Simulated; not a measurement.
# What PBE and HSE06 cost for MgSi17N23

The system is a supercell of composition MgSi17N23. A run at the HSE06 level (41 atoms, 1×1×1 shifted k mesh) took 58 s, on 8 threads of an Intel Xeon Platinum 8375C (Ice Lake), building on an earlier run. Every run below took under a minute.

Cell: 41 atoms, edges of 7.663, 7.663 and 8.778 Å, angles of 90°, 90° and 120°, 10.89 Å³ per atom. Single points with forces, computed with an electronic-structure code. Settings: spin-polarised; total moment held. Each run used 8 threads of an Intel Xeon Platinum 8375C (Ice Lake).
- PBE (plane waves to 420 eV with PAW (an earlier set); 2×2×2 shifted mesh; started from an earlier run; also populations, field gradients and analysis of states): 18 s; gap 1.29 eV, largest force 0.219 eV/Å, net moment 1.00 μB
- r²SCAN (plane waves to 500 eV with PAW (an earlier set); 1×1×1 shifted mesh): 14 s; gap 1.96 eV, largest force 0.333 eV/Å, net moment 1.00 μB
- HSE06 (plane waves to 420 eV with PAW (an earlier set); 1×1×1 shifted mesh; started from an earlier run; also populations, field gradients and analysis of states): 58 s; gap 2.52 eV, largest force 0.464 eV/Å, net moment 1.00 μB

No ratio to PBE is drawn for r²SCAN or HSE06, since the runs differ in settings.

The HSE06 run was launched with `dft run input.yaml --threads 8 --pin off --max-ram 18841MiB --backend cpu --events-out ev --progress --plain --runs-dir out`.

Times are wall-clock times, each measured once on a shared host, where other jobs can slow it. The program was a development build of December 2026, and later builds may differ in speed. With spin, its times can include a search for a lower state. Gaps lie between the cell's highest filled and lowest empty level on the k mesh. The 1×1×1 mesh is coarse, and a denser one would cost more. The results hold for the settings shown, and need not be converged.
